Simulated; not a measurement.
# How long does r²SCAN take for CH7B2N?

CH7B2N has 11 atoms, and is taken here with a charge of +1 and with spin multiplicity 2. A run at the r²SCAN-D4/def2-SVP level (91 basis functions) took 2.8 s, on 2 threads of an Intel Xeon Platinum 8259CL (Cascade Lake).

Neighbour distances include: C–N 1.48 Å, B–N 1.51 Å, B–B 1.61 Å, N–H 1.02 Å. Single points, computed with an electronic-structure code. Settings: unrestricted. Hardware for each run: 2 threads of an Intel Xeon Platinum 8259CL (Cascade Lake).

| Method | Basis | Energy (hartree) | Wall time | Notes |
| --- | --- | --- | --- | --- |
| r²SCAN-D4 | def2-SVP (91 functions) | −146.23869 | 2.8 s | no search from other starts |
| HF | STO-3G (27 functions) | −143.70121 | 0.20 s |  |

No cost ratio is given, since the runs differ in settings.

The r²SCAN-D4/def2-SVP run was launched with `dft run input.yaml --threads 2 --pin off --max-ram 4350MiB --events-out events.jsonl --progress --plain --runs-dir runs`.

Each time is the wall time of a single run on a host shared with other jobs, which makes it rough. The times of the program are those of a development build of December 2026. Unless noted, its times include a search for a lower state from other starts. Results belong to these settings; their convergence is not shown here.
